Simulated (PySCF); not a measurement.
# The cost of calculations on C5H12OSi2

C5H12OSi2 (SMILES C=CCC1C[SiH2]O[SiH2]1) has 20 atoms, and is taken here as neutral and with spin multiplicity 1. An NMR calculation at the PBE0/pcSseg-1 level (210 basis functions) needed 71 s in PySCF, on 1 thread of an Arm Neoverse N1. Every run below took under five minutes.

Neighbour distances include: Si–O 1.68 Å, Si–C 1.89 to 1.91 Å, C–C 1.33 to 1.54 Å, Si–H 1.49 to 1.50 Å. NMR calculations, computed with PySCF 2.14.0 (with in-house routines). Settings: pcSseg-1 (210 functions); density fitting. Each run used 1 thread of an Arm Neoverse N1.

| Method | Mean C shielding (ppm) | Mean H shielding (ppm) | HOMO–LUMO gap (eV) | Wall time | Notes |
| --- | --- | --- | --- | --- | --- |
| PBE0 | 112.9 | 27.51 | 7.67 | 71 s | continuum solvent, dichloromethane |
| mPW1PW91 | 112.1 | 27.67 | 7.68 | 68 s |  |

No ratio is drawn from the two times, since the runs differ in settings.

Times are wall-clock times, each measured once on a host shared with other jobs, which makes it rough. The results hold for the settings shown, and need not be converged.
